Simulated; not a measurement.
# BaSe2: results and run times by method

BaSe2 has 3 atoms, and is taken here with a charge of −1 and with spin multiplicity 2. A run at the PBE0-D4/def2-TZVPD level (154 basis functions) finished in 5.5 s, on 4 threads of an Arm Neoverse V2, building on an earlier run. Every run below took under a minute.

Neighbour distances: Ba–Se 2.85 Å, Se–Se 2.40 Å. Single points, run with an electronic-structure code. Settings: def2-TZVPD (154 functions); unrestricted; no search from other starts; core potential; started from an earlier run. Each one ran with 4 threads of an Arm Neoverse V2.

| Method | Energy (hartree) | Wall time |
| --- | --- | --- |
| PBE-D4 | −4828.04527 | 3.8 s |
| r²SCAN-D4 | −4828.72860 | 10 s |
| PBE0-D4 | −4828.17622 | 5.5 s |

No ratio to PBE-D4 is drawn for r²SCAN-D4 or PBE0-D4, because of a start from an earlier run. The highest filled level lies above zero in at least one run, where the extra charge is then held only by the finite basis.

The PBE0-D4 run was launched with `dft run in.yaml --threads 4 --pin off --events-out ev --progress --plain --max-ram 3916MiB`.

Each time is the wall time of a single run on a host shared with other jobs, which makes it rough. The program was a development build of December 2026, and later builds may differ in speed. Results belong to these settings; their convergence is not shown here.
